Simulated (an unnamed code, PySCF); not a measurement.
# Timings for CH6OSi2: PBE0

CH6OSi2 (SMILES C[SiH]=[O+][SiH2]) has 10 atoms, and is taken here with a charge of +1 and with spin multiplicity 2. A run at the PBE0-D3(BJ)/def2-TZVP level (172 basis functions) finished in 24 s in PySCF, on 1 thread of an Intel Xeon at 2.7 GHz.

Neighbour distances: Si–O 1.62 Å, Si–C 1.87 Å, Si–H 1.44 Å, C–H 1.09 Å. Single point, run with PySCF 2.14.0 (with in-house routines). Settings: def2-TZVP (172 functions); unrestricted; density fitting. PBE0-D3(BJ) took 24 s on 1 thread of an Intel Xeon at 2.7 GHz. Result: energy −695.35089 hartree.

Another geometry was used too. Neighbour distances: Si–O 1.63 to 1.70 Å, Si–C 1.87 Å, Si–H 1.46 to 1.52 Å, C–H 1.01 to 1.09 Å. The geometry need not be a minimum. Single point, computed with the unnamed code. Settings: def2-TZVP (172 functions); restricted open-shell; LDA. Result: energy −692.44548 hartree.

Times are wall-clock times, each measured once on a host shared with other jobs, which makes it rough. The unnamed code was a development build of December 2026. Results belong to these settings; their convergence is not shown here.
